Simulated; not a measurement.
# CHNTe: results and run times by method

CHNTe (SMILES [C]1[N-][TeH+]1) has 4 atoms, and is taken here as neutral and with spin multiplicity 1. A run at the r²SCAN-D4/def2-SVP level (59 basis functions) took 0.92 s, on 2 threads of an Arm Neoverse V1. Every run below took under ten seconds.

Neighbour distances: N–Te 2.09 Å, C–Te 2.20 Å, C–N 1.23 Å, Te–H 1.64 Å. Single points, computed with an electronic-structure code. Each run used 2 threads of an Arm Neoverse V1.
- r²SCAN-D4 (def2-SVP, 59 functions; no search from other starts; core potential): 0.92 s; energy −361.35011 hartree
- HF (STO-3G, 38 functions): 0.20 s; energy −6638.74437 hartree

No ratio is drawn from the two times, since the runs differ in settings.

The r²SCAN-D4/def2-SVP run was launched with `dft run input.yaml --threads 2 --pin off --max-ram 4350MiB --events-out events.jsonl --progress --plain --runs-dir runs`.

Times are wall-clock times, each measured once on a host shared with other jobs, which makes it rough. The program was a development build of December 2026, and later builds may differ in speed. Unless noted, its times include a search for a lower state from other starts. The results hold for the settings shown, and need not be converged.
